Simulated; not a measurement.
CH3OSi at 6 levels of theory: results, times and hardware

CH3OSi has 6 atoms, and is taken here with a charge of +1 and with spin multiplicity 1. A run at the CCSD(T)/def2-TZVPP level (146 basis functions) finished in 25 s, on 2 threads of an Arm Neoverse V1.

Neighbour distances: Si–O 1.83 Å, Si–C 1.70 Å, O–H 0.97 Å, C–H 1.08 Å. Single points, run with an electronic-structure code. Settings: def2-TZVPP (146 functions). Each run used 2 threads of an Arm Neoverse V1.

Method     Energy (hartree)  Correlation energy (hartree)  HOMO–LUMO gap (eV)  Wall time  Notes
PBE-D4     −403.97294        –                             –                   1.3 s
r²SCAN-D4  −404.15617        –                             –                   2.4 s
B3LYP-D4   −404.27719        –                             –                   2.1 s
PBE0-D4    −403.99386        –                             2.56                1.9 s
ωB97M-V    −404.18936        –                             –                   14 s
CCSD(T)    −403.59500        −0.53462                      –                   25 s       7 frozen orbitals

At the same numerical settings on the same kind of machine, r²SCAN-D4 took about 1.9 times as long as PBE-D4, ωB97M-V about 10 times and CCSD(T) about 19 times. The T1 diagnostic reaches 0.054, so coupled cluster is less dependable here than usual.

The CCSD(T) run was launched with:
    dft run in.yaml --threads 2 --pin off --events-out ev --progress --plain --max-ram 4352MiB

Each time is the wall time of a single run on a shared host, where other jobs can slow it. The program was a development build of December 2026, and later builds may differ in speed. Unless noted, its times include a search for a lower state from other starts. Results belong to these settings; their convergence is not shown here.
